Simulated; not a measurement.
# The cost of calculations on B32P32O

The system is a supercell of composition B32P32O with a charge of −2 per cell. A run at the HSE06 level (65 atoms, 1×1×1 shifted k mesh) needed 1.8 min, on 7 threads of an Arm Neoverse V2. Every run below took under five minutes.

Starting cell: 65 atoms, edges of 9.040 Å, angles of 90°, 11.37 Å³ per atom. Relaxation of the atoms, run with an electronic-structure code. Further output: populations. Settings: plane waves to 420 eV with PAW; a 1×1×1 shifted k mesh; no spin polarisation; symmetry off. PBEsol took 40 s on 7 threads of an Arm Neoverse V2. Result: gap 1.01 eV.

Cell: 65 atoms, edges of 9.040 Å, angles of 90°, 11.37 Å³ per atom. Its atoms' positions may differ from those above. Single point with forces, populations and analysis of states, computed with an electronic-structure code. Settings: plane waves to 420 eV with PAW; a 1×1×1 shifted k mesh; no spin polarisation; symmetry off. HSE06 took 1.8 min on 7 threads of an Arm Neoverse V2. Result: gap 1.86 eV, largest force 0.485 eV/Å.

The HSE06 run was launched with `dft run in.yaml --threads 7 --pin off --max-ram 13300MiB --runs-dir r --events-out ev --progress --plain`.

Times are wall-clock times, each measured once on a shared host, where other jobs can slow it. The program was a development build of December 2026, and later builds may differ in speed. Gaps lie between the cell's highest filled and lowest empty level on the k mesh. The results hold for the settings shown, and need not be converged.
